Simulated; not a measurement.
# What PBE and ωB97M-V cost for Li4Te2

Li4Te2 has 6 atoms, and is taken here with a charge of +1 and with spin multiplicity 4, which need not be its ground state. A run at the ωB97M-V/def2-SVPD level (118 basis functions) finished in 11 s, on 4 threads of an AMD EPYC 9B45 (Zen 5).

Neighbour distances: Li–Te 2.54 to 2.73 Å. Single point, run with an electronic-structure code. Settings: def2-SVPD (118 functions); unrestricted; no search from other starts; core potential. ωB97M-V took 11 s on 4 threads of an AMD EPYC 9B45 (Zen 5). Result: energy −565.89795 hartree.

The starting geometry is the same as above. Geometry optimisation, computed with an electronic-structure code. Settings: def2-SVP (88 functions); unrestricted; no search from other starts; core potential. PBE-D4 took 12 s on 4 threads of an AMD EPYC 9B45 (Zen 5). Result: energy −565.93233 hartree.

The ωB97M-V/def2-SVPD run was launched with `dft run in.yaml --threads 4 --pin off --events-out ev --progress --plain --max-ram 3916MiB`.

Each time is the wall time of a single run on a shared host, where other jobs can slow it. The program was a development build of December 2026, and later builds may differ in speed. The results hold for the settings shown, and need not be converged.
